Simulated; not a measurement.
# Timings for C3H8BZn: HF and r²SCAN

C3H8BZn has 13 atoms, and is taken here with a charge of +1 and with spin multiplicity 1. A run at the r²SCAN-D4/def2-SVP level (127 basis functions) took 2.8 s, on 2 threads of an Arm Neoverse V1. Every run below took under ten seconds.

Neighbour distances include: Zn–C 2.15 to 2.43 Å, C–C 1.38 to 1.49 Å, B–C 1.55 Å, Zn–H 1.47 Å. Single points, computed with an electronic-structure code. Each run used 2 threads of an Arm Neoverse V1.

| Method | Basis | Energy (hartree) | Wall time | Notes |
| --- | --- | --- | --- | --- |
| r²SCAN-D4 | def2-SVP (127 functions) | −1922.58734 | 2.8 s | no search from other starts |
| HF | STO-3G (46 functions) | −1898.22191 | 1.3 s |  |

No cost ratio is given, since the runs differ in settings.

The r²SCAN-D4/def2-SVP run was launched with `dft run input.yaml --threads 2 --pin off --max-ram 4350MiB --events-out events.jsonl --progress --plain --runs-dir runs`.

Each time is the wall time of a single run on a host shared with other jobs, which makes it rough. The program was a development build of December 2026, and later builds may differ in speed. Unless noted, its times include a search for a lower state from other starts. The results hold for the settings shown, and need not be converged.
